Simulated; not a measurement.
CClSSi: results and run times by method

CClSSi has 4 atoms, and is taken here with a charge of −1 and with spin multiplicity 1. A run at the PBE0-D4/def2-SVPD level (98 basis functions) finished in 4.9 s, on 1 thread of an Intel Xeon Platinum 8488C (Sapphire Rapids).

Neighbour distances: Si–S 2.13 Å, C–S 1.71 Å, Si–C 1.94 Å. No bond of normal length joins CSSi and Cl, which come within 5.13 Å. Single point with forces, computed with an electronic-structure code. Settings: def2-SVPD (98 functions). PBE0-D4 took 4.9 s on 1 thread of an Intel Xeon Platinum 8488C (Sapphire Rapids). Result: energy −1185.10021 hartree.

Another geometry was used too. Neighbour distances: Si–S 2.12 Å, C–S 1.71 Å, Si–C 1.92 Å. No bond of normal length joins CSSi and Cl, which come within 5.15 Å. Single point with forces, computed with an electronic-structure code. Settings: def2-SVPD (98 functions). HF took 1.5 s on 1 thread of an Arm Neoverse V2. Result: energy −1183.37979 hartree.

The PBE0-D4 run was launched with:
    dft run input.yaml --threads 1 --pin off --max-ram 2560MiB --backend cpu --events-out ev --progress --plain --runs-dir out

Times are wall-clock times, each measured once on a shared host, where other jobs can slow it. The times of the program are those of a development build of December 2026. Unless noted, its times include a search for a lower state from other starts. Results belong to these settings; their convergence is not shown here.
